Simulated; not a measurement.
# CH5FGeSi at 8 levels of theory: results, times and hardware

CH5FGeSi (SMILES F[SiH]1[CH2][GeH2]1) has 9 atoms, and is taken here as neutral and with spin multiplicity 1. A run at the CCSD(T)/def2-TZVPP level (222 basis functions) finished in 87 s, on 4 threads of an Arm Neoverse V2. Every run below took under five minutes.

Neighbour distances include: Ge–Si 2.29 Å, Ge–C 2.04 Å, Si–F 1.60 Å, Si–C 1.85 Å. Single points, computed with an electronic-structure code. Each one ran with 4 threads of an Arm Neoverse V2.

| Method | Basis | Energy (hartree) | Correlation energy (hartree) | HOMO–LUMO gap (eV) | Dipole (D) | Wall time | Notes |
| --- | --- | --- | --- | --- | --- | --- | --- |
| PBE-D4 | def2-TZVPP (222 functions) | −2506.93196 | – | 4.47 | 1.21 | 2.0 s | also forces |
| r²SCAN-D4 | def2-TZVPP (222 functions) | −2507.44660 | – | 4.99 | 1.22 | 3.9 s | also forces |
| PBE0-D4 | def2-TZVPP (222 functions) | −2507.02083 | – | 6.37 | – | 2.6 s |  |
| ωB97M-V | def2-TZVPP (222 functions) | −2507.35403 | – | 10.23 | 1.20 | 9.5 s | also forces |
| ωB97X-V | def2-TZVPP (222 functions) | −2507.26186 | – | 10.65 | – | 7.0 s |  |
| B2PLYP | def2-TZVPP (222 functions) | −2506.96190 | – | – | – | 4.2 s | 16 frozen orbitals |
| MP2 | def2-QZVPP (423 functions) | −2505.76810 | −1.10655 | – | – | 15 s | 16 frozen orbitals |
| CCSD(T) | def2-TZVPP (222 functions) | −2505.46130 | −0.85733 | – | – | 87 s | 16 frozen orbitals |

With matching settings and hardware, r²SCAN-D4/def2-TZVPP took about 2.0 times as long as PBE-D4/def2-TZVPP, and ωB97M-V/def2-TZVPP about 4.8 times. No ratio to PBE-D4/def2-TZVPP is drawn for the other higher levels, since the runs differ in settings.

The CCSD(T)/def2-TZVPP run was launched with `dft run in.yaml --threads 4 --pin off --events-out ev --progress --plain --max-ram 10444MiB`.

Each time is the wall time of a single run on a shared host, where other jobs can slow it. The program was a development build of December 2026, and later builds may differ in speed. Unless noted, its times include a search for a lower state from other starts. The results hold for the settings shown, and need not be converged.
